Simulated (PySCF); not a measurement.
# Timings for PbPH3: HF and ωB97X

PbPH3 has 5 atoms, and is taken here with a charge of +2 and with spin multiplicity 1. A run at the ωB97X level (59 basis functions) finished in 1.5 s in PySCF, on 2 threads of an Arm Neoverse V2, building on an earlier run. Every run below took under ten seconds.

Neighbour distances: Pb–P 2.89 Å, P–H 1.42 Å. Single points with forces, computed with PySCF 2.14.0. Settings: Pb def2-SVP with ECP60, P def2-SVP, H def2-SVP (59 functions); density fitting; started from an earlier run. Hardware for each run: 2 threads of an Arm Neoverse V2.
- HF: 0.50 s; energy −533.56633 hartree, HOMO–LUMO gap 9.94 eV
- ωB97X: 1.5 s; energy −535.24264 hartree, HOMO–LUMO gap 8.97 eV

No ratio is drawn from the two times, because of a start from an earlier run.

The ωB97X run was launched with `OMP_NUM_THREADS=2 python run.py`.

Times are wall-clock times, each measured once on a host shared with other jobs, which makes it rough. The results hold for the settings shown, and need not be converged.
